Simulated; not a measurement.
# How long does r²SCAN take for AlGeNH6?

AlGeNH6 has 9 atoms, and is taken here as neutral and with spin multiplicity 1. A run at the r²SCAN-D4/def2-SVP level (94 basis functions) took 6.0 s, on 1 thread of an AMD EPYC (Zen 3). Every run below took under ten seconds.

Neighbour distances: Al–Ge 2.81 Å, Ge–N 1.79 Å, Al–H 1.55 to 1.74 Å, N–H 1.01 to 1.02 Å. Single points, computed with an electronic-structure code. Each one ran with 1 thread of an AMD EPYC (Zen 3).

| Method | Basis | Energy (hartree) | HOMO–LUMO gap (eV) | Wall time | Notes |
| --- | --- | --- | --- | --- | --- |
| r²SCAN-D4 | def2-SVP (94 functions) | −2377.31721 | 4.45 | 6.0 s | no search from other starts |
| HF | STO-3G (38 functions) | −2347.90947 | – | 0.73 s |  |

No ratio is drawn from the two times, since the runs differ in settings.

The r²SCAN-D4/def2-SVP run was launched with `dft run input.yaml --threads 1 --pin off --max-ram 2610MiB --events-out events.jsonl --progress --plain --runs-dir runs`.

Times are wall-clock times, each measured once on a host shared with other jobs, which makes it rough. The times of the program are those of a development build of December 2026. Unless noted, its times include a search for a lower state from other starts. Results belong to these settings; their convergence is not shown here.
